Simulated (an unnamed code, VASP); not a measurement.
# The cost of calculations on Si18CN23

The system is a supercell of composition Si18CN23 with a charge of −1 per cell. A run at the HSE06 level (42 atoms, 1×1×1 shifted k mesh) took 9.1 s in the unnamed code, on one NVIDIA H100 GPU and 4 threads of an AMD EPYC 7R13 (Zen 3).

Cell: 42 atoms, edges of 7.625, 7.625 and 8.731 Å, angles of 90°, 90° and 120°, 10.47 Å³ per atom. Single points with forces, populations and analysis of states, computed with the unnamed code. Settings: a 1×1×1 shifted k mesh; no spin polarisation; symmetry off. Each run used one NVIDIA H100 GPU and 4 threads of an AMD EPYC 7R13 (Zen 3).
- r²SCAN (plane waves to 500 eV with PAW): 4.1 s; gap 4.21 eV, largest force 0.123 eV/Å
- HSE06 (plane waves to 420 eV with PAW): 9.1 s; gap 4.93 eV, largest force 0.099 eV/Å

No cost ratio is given, since the runs differ in settings.

Starting cell: 42 atoms, edges of 7.625, 7.625 and 8.731 Å, angles of 90°, 90° and 120°, 10.47 Å³ per atom. Its atoms' positions may differ from those above. Relaxation of the atoms, run with the unnamed code. Further output: populations and analysis of states. Settings: plane waves to 420 eV with PAW; a 1×1×1 shifted k mesh; no spin polarisation; symmetry off. HSE06 took 5.8 s on one NVIDIA GB200 GPU and 8 threads of an Arm Neoverse V2. Result: gap 4.91 eV.

Another structure of this composition: 42 atoms, edges of 7.617, 7.617 and 8.740 Å, angles of 90°, 90° and 120°, 10.46 Å³ per atom. Single point with forces, stress and fields on a grid, run with VASP 6.6.1. Settings: plane waves to 520 eV with PAW (C, N, Si); a 4×4×3 k mesh; no spin polarisation; PBE with 1 MPI rank on an AMD EPYC (Zen 5). Result: largest force 0.012 eV/Å.

The HSE06 (single point) run was launched with `dft run in.yaml --threads 4 --pin off --max-ram 38950MiB --runs-dir r --events-out ev --progress --plain --backend cuda --devices 0, --max-vram 37GiB`.

Each time is the wall time of a single run on a host shared with other jobs, which makes it rough. Other jobs may have used the GPU too. The unnamed code was a development build of December 2026, and later builds may differ in speed. Gaps lie between the cell's highest filled and lowest empty level on the k mesh. The 1×1×1 mesh is coarse, and a denser one would cost more. Results belong to these settings; their convergence is not shown here.
